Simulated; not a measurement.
# Si27C26Sb: results and run times by method

The system is a supercell of composition Si27C26Sb with a charge of −1 per cell. A run at the HSE06 level (54 atoms, 1×1×1 shifted k mesh) finished in 12 s, on one NVIDIA H100 GPU and 2 threads of an AMD EPYC 7R13 (Zen 3), building on an earlier run. Every run below took under a minute.

Cell: 54 atoms, edges of 9.291 Å, angles of 60°, 10.50 Å³ per atom. Single points with forces, run with an electronic-structure code. Settings: no spin polarisation. Each run used one NVIDIA H100 GPU and 2 threads of an AMD EPYC 7R13 (Zen 3).

| Method | Basis | k mesh | Gap (eV) | Largest force (eV/Å) | Wall time | Notes |
| --- | --- | --- | --- | --- | --- | --- |
| PBE | PAW (an earlier set), 420 eV | 2×2×2 shifted | 0.31 | 0.025 | 4.4 s | started from an earlier run; also populations and analysis of states |
| r²SCAN | PAW (an earlier set), 500 eV | 2×2×2 shifted | 0.36 | 0.298 | 2.5 s |  |
| HSE06 | PAW (an earlier set), 420 eV | 1×1×1 shifted | – | 0.788 | 12 s | started from an earlier run; also populations and analysis of states |

No ratio to PBE is drawn for r²SCAN or HSE06, since the runs differ in settings. At one k point in this cell, the results of HSE06 may be off.

Each time is the wall time of a single run on a shared host, where other jobs can slow it. Other jobs may have used the GPU too. The program was a development build of December 2026, and later builds may differ in speed. Gaps lie between the cell's highest filled and lowest empty level on the k mesh. The 1×1×1 mesh is coarse, and a denser one would cost more. The results hold for the settings shown, and need not be converged.
